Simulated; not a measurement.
# How long does B2PLYP take for C6H5F?

C6H5F has 12 atoms, and is taken here with a charge of −1 and with spin multiplicity 2. A run at the B2PLYP/cc-pVDZ level (123 basis functions) took 16 s, on 4 threads of an Intel Xeon. Every run below took under a minute.

Neighbour distances: C–F 1.34 Å, C–C 1.38 to 1.39 Å, C–H 1.08 Å. Single points, run with an electronic-structure code. Settings: unrestricted.

| Method | Basis | Energy (hartree) | Wall time | Hardware | Notes |
| --- | --- | --- | --- | --- | --- |
| SVWN5 | 6-31G* (115 functions) | −328.64928 | 12 s | 1 thread, Arm Neoverse V2 |  |
| B2PLYP | cc-pVDZ (123 functions) | −331.26997 | 16 s | 4 threads, Intel Xeon | 7 frozen orbitals; scalar-relativistic |

No ratio is drawn from the two times, since the runs differ in hardware and settings.

The B2PLYP/cc-pVDZ run was launched with `dft run in.yaml --threads 4 --pin off --events-out ev --progress --plain --max-ram 10444MiB`.

Each time is the wall time of a single run on a shared host, where other jobs can slow it. The times of the program are those of a development build of December 2026. Unless noted, its times include a search for a lower state from other starts. The results hold for the settings shown, and need not be converged.
